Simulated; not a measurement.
# What r²SCAN and CCSD(T) cost for C4H10MgO

C4H10MgO has 16 atoms, and is taken here as neutral and with spin multiplicity 1. A run at the CCSD(T)/def2-SVP level (138 basis functions) finished in 69 s, on 2 threads of an Arm Neoverse V1. Every run below took under five minutes.

Neighbour distances include: Mg–O 1.77 Å, Mg–C 2.13 Å, C–C 1.53 Å, O–H 0.95 Å. Single points, computed with an electronic-structure code. Each run used 2 threads of an Arm Neoverse V1.

| Method | Basis | Energy (hartree) | Correlation energy (hartree) | Wall time | Notes |
| --- | --- | --- | --- | --- | --- |
| MP2 | def2-TZVPP (327 functions) | −433.04116 | −1.16529 | 16 s | 6 frozen orbitals |
| CCSD(T) | def2-SVP (138 functions) | −432.44588 | −0.90343 | 69 s | 6 frozen orbitals |

No ratio is drawn from the two times, since the runs differ in settings.

Another geometry was used too. Neighbour distances include: Mg–O 1.70 Å, Mg–C 2.08 Å, C–C 1.52 Å, O–H 0.95 Å. Single point, run with an electronic-structure code. Settings: def2-SVP (138 functions); no search from other starts. r²SCAN-D4 took 4.5 s on 2 threads of an Arm Neoverse V1. Result: energy −433.34198 hartree, HOMO–LUMO gap 2.70 eV.

The CCSD(T)/def2-SVP run was launched with `dft run input.yaml --threads 2 --pin off --max-ram 6090MiB --events-out events.jsonl --progress --plain --runs-dir runs`.

Times are wall-clock times, each measured once on a shared host, where other jobs can slow it. The program was a development build of December 2026, and later builds may differ in speed. Unless noted, its times include a search for a lower state from other starts. Results belong to these settings; their convergence is not shown here.
